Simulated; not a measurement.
C2H7Te at 3 levels of theory: results, times and hardware

C2H7Te (SMILES C[TeH+]C) has 10 atoms, and is taken here with a charge of +1 and with spin multiplicity 1. A run at the CCSD(T)/def2-TZVP level (154 basis functions) took 39 s, on 2 threads of an Arm Neoverse V1. Every run below took under a minute.

Neighbour distances: C–Te 2.15 Å, Te–H 1.67 Å, C–H 1.10 Å. Single points, run with an electronic-structure code. Settings: core potential. Hardware for each run: 2 threads of an Arm Neoverse V1.

Method   Basis                       Energy (hartree)  Correlation energy (hartree)  HOMO–LUMO gap (eV)  Wall time  Notes
PBE0     def2-TZVPD (196 functions)  −348.10727        –                             7.86                5.4 s      also forces
CCSD(T)  def2-TZVP (154 functions)   −347.42266        −0.84534                      –                   39 s       6 frozen orbitals

No cost ratio is given, since the runs differ in settings.

Another geometry was used too. Neighbour distances: C–Te 2.14 to 2.15 Å, Te–H 1.63 Å, C–H 1.09 Å. Single point, run with an electronic-structure code. Settings: def2-SVP (89 functions); no search from other starts; core potential. r²SCAN-D4 took 1.5 s on 2 threads of an Arm Neoverse V1. Result: energy −348.14294 hartree.

The CCSD(T)/def2-TZVP run was launched with:
    dft run input.yaml --threads 2 --pin off --max-ram 4350MiB --events-out events.jsonl --progress --plain --runs-dir runs

Each time is the wall time of a single run on a shared host, where other jobs can slow it. The program was a development build of December 2026, and later builds may differ in speed. Unless noted, its times include a search for a lower state from other starts. The results hold for the settings shown, and need not be converged.
